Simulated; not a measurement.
# What PBE and CCSD(T) cost for CH2O2S

CH2O2S (SMILES O=C=O.S) has 6 atoms, and is taken here as neutral and with spin multiplicity 1. A run at the CCSD(T)/def2-TZVPPD level (202 basis functions) finished in 27 s, on 4 threads of an Intel Xeon Platinum 8488C (Sapphire Rapids). Every run below took under a minute.

Neighbour distances: C–O 1.16 Å, S–H 1.34 Å. No bond of normal length joins H2S and CO2, which come within 3.41 Å. Single points, computed with an electronic-structure code. Each run used 4 threads of an Intel Xeon Platinum 8488C (Sapphire Rapids).

| Method | Basis | Energy (hartree) | Correlation energy (hartree) | Wall time | Notes |
| --- | --- | --- | --- | --- | --- |
| BLYP-D4 | def2-TZVPPD (202 functions) | −588.06228 | – | 1.1 s |  |
| PBE-D4 | def2-TZVPPD (202 functions) | −587.71339 | – | 1.0 s |  |
| B97M-V | def2-TZVPPD (202 functions) | −587.93379 | – | 3.1 s |  |
| r²SCAN-D4 | def2-TZVPPD (202 functions) | −587.95844 | – | 1.6 s |  |
| HF | STO-3G (26 functions) | −579.37616 | – | 0.10 s |  |
| B3LYP-D4 | def2-TZVPPD (202 functions) | −588.10424 | – | 1.4 s |  |
| HSE06-D4 | def2-TZVPPD (202 functions) | −587.71899 | – | 1.6 s |  |
| ωB97M-V | def2-TZVPPD (202 functions) | −588.00207 | – | 3.2 s |  |
| B2PLYP | def2-TZVPPD (202 functions) | −587.83036 | – | 2.6 s | 8 frozen orbitals |
| MP2 | def2-QZVPPD (340 functions) | −587.29885 | −0.85398 | 7.0 s | 8 frozen orbitals |
| CCSD(T) | def2-TZVPPD (202 functions) | −587.27322 | −0.84696 | 27 s | 8 frozen orbitals |

With matching settings and hardware, ωB97M-V/def2-TZVPPD took about 3.2 times as long as PBE-D4/def2-TZVPPD, B2PLYP/def2-TZVPPD about 2.6 times and CCSD(T)/def2-TZVPPD about 27 times. No ratio to PBE-D4/def2-TZVPPD is drawn for MP2/def2-QZVPPD, since the runs differ in settings.

The CCSD(T)/def2-TZVPPD run was launched with `dft run in.yaml --threads 4 --pin off --events-out ev --progress --plain --max-ram 9574MiB`.

Times are wall-clock times, each measured once on a shared host, where other jobs can slow it. The program was a development build of December 2026, and later builds may differ in speed. Unless noted, its times include a search for a lower state from other starts. The results hold for the settings shown, and need not be converged.
